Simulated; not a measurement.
# C5H8ClN2 at 2 levels of theory: results, times and hardware

C5H8ClN2 (SMILES ClCCc1c[nH+]c[nH]1) has 16 atoms, and is taken here with a charge of +1 and with spin multiplicity 3, which need not be its ground state. A run at the PBE0/def2-SVPD level (231 basis functions) needed 12 s, on 4 threads of an Arm Neoverse V2. Every run below took under a minute.

Neighbour distances include: C–Cl 1.80 Å, C–N 1.33 to 1.38 Å, C–C 1.37 to 1.52 Å, N–H 1.02 to 1.03 Å. Single point, run with an electronic-structure code. Settings: def2-SVPD (231 functions); unrestricted. PBE0 took 12 s on 4 threads of an Arm Neoverse V2. Result: energy −763.82975 hartree.

Another geometry was used too. Neighbour distances include: C–Cl 1.80 Å, C–N 1.32 to 1.37 Å, C–C 1.37 to 1.53 Å, N–H 1.01 to 1.03 Å. Single point, run with an electronic-structure code. Settings: def2-SVP (156 functions); unrestricted; no search from other starts. r²SCAN-D4 took 4.8 s on 4 threads of an Arm Neoverse V2. Result: energy −764.10188 hartree.

The PBE0/def2-SVPD run was launched with `dft run input.yaml --threads 4 --pin off --max-ram 7830MiB --events-out events.jsonl --progress --plain --runs-dir runs`.

Times are wall-clock times, each measured once on a shared host, where other jobs can slow it. The times of the program are those of a development build of December 2026. Unless noted, its times include a search for a lower state from other starts. Results belong to these settings; their convergence is not shown here.
